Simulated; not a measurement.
# Timings for C7H7FS: r²SCAN, CCSD(T) and more

C7H7FS (SMILES Cc1cc(S)ccc1F) has 16 atoms, and is taken here as neutral and with spin multiplicity 1. A run at the CCSD(T)/def2-SVP level (165 basis functions) needed 62 s, on 4 threads of an Arm Neoverse V2.

Neighbour distances include: C–S 1.78 Å, C–F 1.35 Å, C–C 1.40 to 1.50 Å, S–H 1.36 Å. Single points, computed with an electronic-structure code. Each one ran with 4 threads of an Arm Neoverse V2.
- MP2 (def2-TZVPP, 388 functions; 13 frozen orbitals): 14 s; energy −767.80549 hartree, correlation energy −1.54106 hartree
- CCSD(T) (def2-SVP, 165 functions; 13 frozen orbitals): 62 s; energy −767.05640 hartree, correlation energy −1.34570 hartree

No cost ratio is given, since the runs differ in settings.

Another geometry was used too. Neighbour distances include: C–S 1.77 Å, C–F 1.35 Å, C–C 1.38 to 1.50 Å, S–H 1.33 Å. Single point, run with an electronic-structure code. Settings: def2-SVP (165 functions); no search from other starts. r²SCAN-D4 took 2.6 s on 4 threads of an Arm Neoverse V2. Result: energy −768.37065 hartree.

The CCSD(T)/def2-SVP run was launched with `dft run input.yaml --threads 4 --pin off --max-ram 7830MiB --events-out events.jsonl --progress --plain --runs-dir runs`.

Times are wall-clock times, each measured once on a host shared with other jobs, which makes it rough. The program was a development build of December 2026, and later builds may differ in speed. Unless noted, its times include a search for a lower state from other starts. The results hold for the settings shown, and need not be converged.
